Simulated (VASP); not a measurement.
# The cost of calculations on NdOCl

The system is a crystal of composition NdOCl. A run at the r²SCAN level (6 atoms, 5×5×3 k mesh) took 18 min in VASP, with 1 MPI rank on an Intel Xeon.

Cell: 6 atoms, space group P4/nmm, edges of 3.960, 3.960 and 6.982 Å, angles of 90°, 18.25 Å³ per atom. Single points with forces and stress, run with VASP 6.6.1. Settings: a 5×5×3 k mesh.

| Method | Basis | Gap (eV) | Pressure (GPa) | Largest force (eV/Å) | Net moment (μB) | Wall time | Hardware | Notes |
| --- | --- | --- | --- | --- | --- | --- | --- | --- |
| PBE+U | PAW (Cl, Nd, O), 600 eV | 1.70 | −2.1 | 3.977 | 6.00 | 3.8 min | 1 MPI rank, Intel Xeon Platinum 8375C (Ice Lake) | U = 5 eV on Nd; spin-polarised; also populations and fields on a grid |
| PBEsol+U | PAW (Cl, Nd, O), 600 eV | none | −10.5 | 3.869 | – | 3.1 min | 1 MPI rank, Intel Xeon | U = 2 eV on Nd; no spin polarisation |
| r²SCAN | PAW (Cl, Nd, O), 800 eV | none | −4.5 | 4.119 | 0.00 | 18 min | 1 MPI rank, Intel Xeon | spin-polarised; also populations and fields on a grid |

No ratio to PBE+U is drawn for r²SCAN, since the runs differ in hardware and settings. The forces show that the atoms are well away from equilibrium. The time of r²SCAN includes a first step with PBE, which took 7.5 min.

Each step of the r²SCAN run was launched with `mpirun -np 1 vasp_std > vasp.out`.

Each time is the wall time of a single run on a shared host, where other jobs can slow it. Gaps are read on the k mesh, which can miss the band edges. Some runs may not have reached the lowest state. The results hold for the settings shown, and need not be converged.
